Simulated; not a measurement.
How long does CCSD(T) take for C2H6GeOS?

C2H6GeOS (SMILES O=[C]([GeH3])CS) has 11 atoms, and is taken here as neutral and with spin multiplicity 1. A run at the CCSD(T)/def2-SVP level (122 basis functions) finished in 18 s, on 2 threads of an Intel Xeon at 2.7 GHz.

Neighbour distances include: Ge–C 2.01 Å, C–S 1.82 Å, C–O 1.20 Å, C–C 1.51 Å. Single points, run with an electronic-structure code. Each one ran with 2 threads of an Intel Xeon at 2.7 GHz.

Method   Basis                       Energy (hartree)  Correlation energy (hartree)  Wall time  Notes
MP2      def2-TZVPP (267 functions)  −2628.03410       −0.99793                      13 s       17 frozen orbitals
CCSD(T)  def2-SVP (122 functions)    −2627.34361       −0.89036                      18 s       17 frozen orbitals

No cost ratio is given, since the runs differ in settings.

Another geometry was used too. Neighbour distances include: Ge–C 2.00 Å, C–S 1.81 Å, C–O 1.20 Å, C–C 1.51 Å. Single point, run with an electronic-structure code. Settings: def2-SVP (122 functions); no search from other starts. r²SCAN-D4 took 2.1 s on 2 threads of an Intel Xeon at 2.7 GHz. Result: energy −2629.59174 hartree.

The CCSD(T)/def2-SVP run was launched with:
    dft run input.yaml --threads 2 --pin off --max-ram 4350MiB --events-out events.jsonl --progress --plain --runs-dir runs

Times are wall-clock times, each measured once on a shared host, where other jobs can slow it. The program was a development build of December 2026, and later builds may differ in speed. Unless noted, its times include a search for a lower state from other starts. Results belong to these settings; their convergence is not shown here.
